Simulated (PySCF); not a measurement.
# How long does PBE0 take for C5H6?

C5H6 (SMILES C1C23CC12C3) has 11 atoms, and is taken here as neutral and with spin multiplicity 1. An NMR calculation at the PBE0/pcSseg-1 level (115 basis functions) took 11 s in PySCF, on 1 thread of an Arm Neoverse N1.

Neighbour distances: C–C 1.51 to 1.55 Å, C–H 1.09 Å. NMR calculations, computed with PySCF 2.14.0 (with in-house routines). Settings: density fitting. Each run used 1 thread of an Arm Neoverse N1.

| Method | Basis | Mean C shielding (ppm) | Mean H shielding (ppm) | HOMO–LUMO gap (eV) | Wall time | Notes |
| --- | --- | --- | --- | --- | --- | --- |
| PBE0 | pcSseg-1 (115 functions) | 142.3 | 29.65 | 7.97 | 11 s | also field gradients |
| WP04 | pcSseg-2 (264 functions) | 126.6 | 29.85 | 6.81 | 40 s |  |

No cost ratio is given, since the runs differ in settings.

Each time is the wall time of a single run on a host shared with other jobs, which makes it rough. Results belong to these settings; their convergence is not shown here.
